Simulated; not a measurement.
# GeNH2O: results and run times by method

GeNH2O (SMILES [NH2+]1[O][Ge]1) has 5 atoms, and is taken here with a charge of +1 and with spin multiplicity 1. A run at the CCSD(T)/def2-TZVPP level (138 basis functions) took 17 s, on 1 thread of an Intel Xeon 6975P-C (Granite Rapids). Every run below took under a minute.

Neighbour distances: Ge–O 1.84 Å, Ge–N 2.10 Å, N–O 1.47 Å, N–H 1.04 Å. Single points, run with an electronic-structure code. Each one ran with 1 thread of an Intel Xeon 6975P-C (Granite Rapids).

| Method | Basis | Energy (hartree) | Correlation energy (hartree) | HOMO–LUMO gap (eV) | Wall time | Notes |
| --- | --- | --- | --- | --- | --- | --- |
| PBE0 | def2-TZVPD (149 functions) | −2207.51917 | – | 6.10 | 3.6 s | also forces |
| CCSD(T) | def2-TZVPP (138 functions) | −2206.29179 | −0.69761 | – | 17 s | 11 frozen orbitals |

No cost ratio is given, since the runs differ in settings.

Another geometry was used too. Neighbour distances: Ge–O 1.76 Å, Ge–N 2.03 Å, N–O 1.45 Å, N–H 1.03 Å. Single point, computed with an electronic-structure code. Settings: def2-SVP (70 functions); no search from other starts. r²SCAN-D4 took 1.0 s on 1 thread of an Intel Xeon 6975P-C (Granite Rapids). Result: energy −2207.42550 hartree, HOMO–LUMO gap 4.77 eV.

The CCSD(T)/def2-TZVPP run was launched with `dft run input.yaml --threads 1 --pin off --max-ram 2610MiB --events-out events.jsonl --progress --plain --runs-dir runs`.

Each time is the wall time of a single run on a host shared with other jobs, which makes it rough. The times of the program are those of a development build of December 2026. Unless noted, its times include a search for a lower state from other starts. The results hold for the settings shown, and need not be converged.
